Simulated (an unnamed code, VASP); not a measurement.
# LiLa8Ga7O24 at 3 levels of theory: results, times and hardware

The system is a supercell of composition LiLa8Ga7O24. A run at the HSE06 level (40 atoms, 1×1×1 shifted k mesh) took 20 s in the unnamed code, on one NVIDIA GB200 GPU and 8 threads of an Arm Neoverse V2.

Cell: 40 atoms, edges of 7.729 Å, angles of 90°, 11.54 Å³ per atom. Single points with forces, populations and analysis of states, run with the unnamed code. Settings: a 1×1×1 shifted k mesh; spin-polarised; symmetry off. Hardware for each run: one NVIDIA GB200 GPU and 8 threads of an Arm Neoverse V2.
- r²SCAN (plane waves to 500 eV with PAW): 4.5 s; gap 0.23 eV, largest force 0.466 eV/Å, net moment 2.00 μB
- HSE06 (plane waves to 420 eV with PAW): 20 s; gap 0.83 eV, largest force 1.171 eV/Å, net moment 2.00 μB

No ratio is drawn from the two times, since the runs differ in settings. At one k point in this cell, the results of HSE06 may be off.

Cell: 40 atoms, edges of 7.729 Å, angles of 90°, 11.54 Å³ per atom. Its atoms' positions may differ from those above. Single point with forces and stress, run with VASP 6.6.1. Settings: plane waves to 520 eV with PAW (Ga_d, La, Li_sv, O); a 1×1×1 shifted k mesh; no spin polarisation; symmetry off. PBEsol result: gap 3.02 eV, largest force 0.198 eV/Å.

The HSE06 run was launched with `dft run in.yaml --threads 8 --pin off --max-ram 118750MiB --runs-dir r --events-out ev --progress --plain --backend cuda --devices 0, --max-vram 170GiB`.

Times are wall-clock times, each measured once on a shared host, where other jobs can slow it. Other jobs may have used the GPU too. The times of the unnamed code are those of a development build of December 2026. With spin, its times can include a search for a lower state. Gaps lie between the cell's highest filled and lowest empty level on the k mesh. The 1×1×1 mesh is coarse, and a denser one would cost more. Results belong to these settings; their convergence is not shown here.
